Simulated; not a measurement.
# C5H5F3GaN at 4 levels of theory: results, times and hardware

C5H5F3GaN has 15 atoms, and is taken here with a charge of +1 and with spin multiplicity 2. A run at the PBE0-D4/def2-TZVP level (357 basis functions) took 99 s, on 4 threads of an Arm Neoverse V2. Every run below took under five minutes.

Neighbour distances include: Ga–F 1.76 Å, Ga–N 2.02 Å, C–N 1.34 Å, C–C 1.39 to 1.40 Å. Single points, computed with an electronic-structure code. Settings: def2-TZVP (357 functions); unrestricted; no search from other starts. Hardware for each run: 4 threads of an Arm Neoverse V2.
- PBE-D4 (started from an earlier run): 39 s; energy −2471.81481 hartree
- revPBE-D4 (started from an earlier run): 38 s; energy −2472.41643 hartree
- PBE0-D4: 99 s; energy −2471.85063 hartree

No ratio to PBE-D4 is drawn for PBE0-D4, since the runs differ in settings.

The starting geometry is the same as above. Geometry optimisation, computed with an electronic-structure code. Settings: def2-SVP (183 functions); unrestricted; no search from other starts. r²SCAN-D4 took 1.8 min on 4 threads of an Arm Neoverse V2. Result: energy −2471.52694 hartree.

The PBE0-D4/def2-TZVP run was launched with `dft run in.yaml --threads 4 --pin off --events-out ev --progress --plain --max-ram 8704MiB`.

Each time is the wall time of a single run on a shared host, where other jobs can slow it. The program was a development build of December 2026, and later builds may differ in speed. Results belong to these settings; their convergence is not shown here.
